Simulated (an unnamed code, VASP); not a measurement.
# CH4 at 2 levels of theory: results, times and hardware

The system is a crystal of composition CH4. A relaxation of cell and atoms at the r²SCAN+rVV10 level (10 atoms, 6×6×4 k mesh) needed 77 s in the unnamed code, on 4 threads of an Arm Neoverse V2.

Starting cell: 10 atoms, space group Ccce, edges of 4.766, 4.766 and 5.777 Å, angles of 90°, 90° and 103.2°, 12.78 Å³ per atom. Relaxation of cell and atoms, computed with the unnamed code. Settings: plane waves to 500 eV with PAW; a 6×6×4 k mesh; no spin polarisation. r²SCAN+rVV10 took 77 s on 4 threads of an Arm Neoverse V2. Result: relaxed volume 8.92 Å³/atom, gap 8.29 eV.

The cell is the same as at the start above. Single point with forces and stress, computed with VASP 6.6.1. Settings: plane waves to 600 eV with PAW (C, H); a 6×6×4 k mesh; no spin polarisation; PBEsol. Result: gap 7.49 eV, pressure 0.0 GPa, largest force 0.029 eV/Å.

The r²SCAN+rVV10 run was launched with `dft run input.yaml --threads 4 --pin off --max-ram 4608MiB --backend cpu --events-out ev --progress --plain --runs-dir out`.

Each time is the wall time of a single run on a host shared with other jobs, which makes it rough. The times of the unnamed code are those of a development build of December 2026. Gaps are read on the k mesh, which can miss the band edges. Results belong to these settings; their convergence is not shown here.
